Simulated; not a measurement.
# What HF and r²SCAN cost for C5H7BO

C5H7BO (SMILES BC(=C)C=CC=O) has 14 atoms, and is taken here as neutral and with spin multiplicity 1. A run at the r²SCAN-D4/def2-SVP level (133 basis functions) took 3.9 s, on 2 threads of an Intel Xeon at 2.5 GHz (Skylake/Cascade Lake). Every run below took under ten seconds.

Neighbour distances include: C–O 1.21 Å, C–C 1.34 to 1.46 Å, B–C 1.56 Å, C–H 1.08 to 1.11 Å. Single points, computed with an electronic-structure code. Hardware for each run: 2 threads of an Intel Xeon at 2.5 GHz (Skylake/Cascade Lake).
- r²SCAN-D4 (def2-SVP, 133 functions; no search from other starts): 3.9 s; energy −294.34699 hartree, HOMO–LUMO gap 2.63 eV
- HF (STO-3G, 42 functions): 0.59 s; energy −289.19326 hartree

No ratio is drawn from the two times, since the runs differ in settings.

The r²SCAN-D4/def2-SVP run was launched with `dft run input.yaml --threads 2 --pin off --max-ram 5220MiB --events-out events.jsonl --progress --plain --runs-dir runs`.

Times are wall-clock times, each measured once on a host shared with other jobs, which makes it rough. The program was a development build of December 2026, and later builds may differ in speed. Unless noted, its times include a search for a lower state from other starts. The results hold for the settings shown, and need not be converged.
